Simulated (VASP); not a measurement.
# Timings for Cd2ZnN2: PBE and r²SCAN

The system is a periodic cell of composition Cd2ZnN2. A run at the r²SCAN level (5 atoms, 6×6×3 k mesh) finished in 6.2 min in VASP, with 1 MPI rank on an Intel Xeon.

Cell: 5 atoms, edges of 3.931, 3.931 and 6.916 Å, angles of 106.5°, 106.5° and 60.2°, 17.51 Å³ per atom. Single points with forces and stress, computed with VASP 6.6.1. Settings: plane waves to 520 eV with PAW (Cd, N, Zn); no spin polarisation.

| Method | k mesh | Gap (eV) | Pressure (GPa) | Largest force (eV/Å) | Wall time | Hardware | Notes |
| --- | --- | --- | --- | --- | --- | --- | --- |
| PBE | 13×13×7 | none | 0.5 | 2.257 | 17 min | 1 MPI rank, Intel Xeon (Emerald Rapids) |  |
| r²SCAN | 6×6×3 | none | −2.4 | 2.307 | 6.2 min | 1 MPI rank, Intel Xeon | also fields on a grid |

No ratio is drawn from the two times, since the runs differ in hardware and settings. The forces show that the atoms are well away from equilibrium. The time of r²SCAN includes a first step with PBE, which took 74 s.

Each step of the r²SCAN run was launched with `mpirun -np 1 vasp_std > vasp.out`.

Each time is the wall time of a single run on a shared host, where other jobs can slow it. Results belong to these settings; their convergence is not shown here.
